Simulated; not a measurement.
# What PBE and PBE0 cost for AlSiNH5F

AlSiNH5F has 9 atoms, and is taken here as neutral and with spin multiplicity 1. A geometry optimisation at the PBE0-D4/def2-SVP level (89 basis functions) took 47 s, on 2 threads of an Arm Neoverse V2.

Neighbour distances at the start include: Al–Si 2.46 Å, Si–F 1.63 Å, Si–N 1.74 Å, Si–H 1.48 Å. Geometry optimisations, run with an electronic-structure code.
- PBE-D4 (cc-pVDZ, 89 functions): 37 s on 2 threads of an Intel Xeon Platinum 8375C (Ice Lake); energy −689.12547 hartree, dipole 1.77 D
- PBE0-D4 (def2-SVP, 89 functions): 47 s on 2 threads of an Arm Neoverse V2; energy −688.89941 hartree, dipole 1.90 D

No ratio is drawn from the two times, since the runs differ in hardware and settings.

The PBE0-D4/def2-SVP run was launched with `dft run input.yaml --threads 2 --pin off --max-ram 3072MiB --backend cpu --events-out ev --progress --plain --runs-dir out`.

Times are wall-clock times, each measured once on a host shared with other jobs, which makes it rough. The times of the program are those of a development build of December 2026. Unless noted, its times include a search for a lower state from other starts. Results belong to these settings; their convergence is not shown here.
